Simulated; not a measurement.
# The cost of calculations on C16H17O3PS3

C16H17O3PS3 has 40 atoms, and is taken here with a charge of −1 and with spin multiplicity 2. A run at the PBE0-D4/def2-TZVP level (839 basis functions) took 22 s, on one NVIDIA H100 GPU and 2 threads of an AMD EPYC 7R13 (Zen 3). Every run below took under a minute.

Neighbour distances include: P–O 1.49 to 1.63 Å, C–S 1.72 to 1.75 Å, C–P 1.80 Å, C–C 1.38 to 1.54 Å. Single points, computed with an electronic-structure code. Settings: def2-TZVP (839 functions); unrestricted; no search from other starts; density fitting. Each one ran with one NVIDIA H100 GPU and 2 threads of an AMD EPYC 7R13 (Zen 3).
- PBE-D4 (started from an earlier run): 16 s; energy −2380.41230 hartree
- PBE0-D4: 22 s; energy −2380.57706 hartree
- ωB97M-V (started from an earlier run): 26 s; energy −2381.65033 hartree

No ratio to PBE-D4 is drawn for PBE0-D4 or ωB97M-V, because of different settings or a start from an earlier run. The highest filled level lies above zero in at least one run, where the extra charge is then held only by the finite basis.

The PBE0-D4 run was launched with `dft run in.yaml --threads 2 --pin off --events-out ev --progress --plain --max-ram 32768MiB --backend cuda --devices 0, --max-vram 18GiB`.

Each time is the wall time of a single run on a shared host, where other jobs can slow it. Other jobs may have used the GPU too. The times of the program are those of a development build of December 2026. Results belong to these settings; their convergence is not shown here.
